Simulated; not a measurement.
What HF and r²SCAN cost for C3H4

C3H4 (SMILES [C]=CC) has 7 atoms, and is taken here as neutral and with spin multiplicity 1. A run at the r²SCAN-D4/def2-SVP level (62 basis functions) needed 0.87 s, on 2 threads of an Arm Neoverse V1. Every run below took under ten seconds.

Neighbour distances: C–C 1.28 to 1.48 Å, C–H 1.09 to 1.12 Å. Single points, computed with an electronic-structure code. Each one ran with 2 threads of an Arm Neoverse V1.

Method     Basis                    Energy (hartree)  Wall time  Notes
r²SCAN-D4  def2-SVP (62 functions)  −116.40934        0.87 s     no search from other starts
HF         STO-3G (19 functions)    −114.36279        0.08 s

No ratio is drawn from the two times, since the runs differ in settings.

The r²SCAN-D4/def2-SVP run was launched with:
    dft run input.yaml --threads 2 --pin off --max-ram 4350MiB --events-out events.jsonl --progress --plain --runs-dir runs

Each time is the wall time of a single run on a shared host, where other jobs can slow it. The times of the program are those of a development build of December 2026. Unless noted, its times include a search for a lower state from other starts. Results belong to these settings; their convergence is not shown here.
